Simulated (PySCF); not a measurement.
# C2H11NSi4: results and run times by method

C2H11NSi4 (SMILES N#CC[SiH2][SiH2][SiH2][SiH3]) has 18 atoms, and is taken here as neutral and with spin multiplicity 1. An NMR calculation at the PBE0/pcSseg-1 level (202 basis functions) finished in 35 s in PySCF, on 1 thread of an Arm Neoverse V2.

Neighbour distances include: Si–Si 2.34 to 2.35 Å, Si–C 1.92 Å, C–N 1.16 Å, C–C 1.45 Å. NMR calculations, computed with PySCF 2.14.0 (with in-house routines). Settings: pcSseg-1 (202 functions); density fitting. Hardware for each run: 1 thread of an Arm Neoverse V2.

| Method | Mean C shielding (ppm) | Mean H shielding (ppm) | HOMO–LUMO gap (eV) | Wall time | Notes |
| --- | --- | --- | --- | --- | --- |
| PBE0 | 124.8 | 27.98 | 7.27 | 35 s | also field gradients |
| ωB97X-D | 124.5 | 28.15 | 10.66 | 46 s |  |

No ratio is drawn from the two times, since the runs differ in settings.

Each time is the wall time of a single run on a host shared with other jobs, which makes it rough. The results hold for the settings shown, and need not be converged.
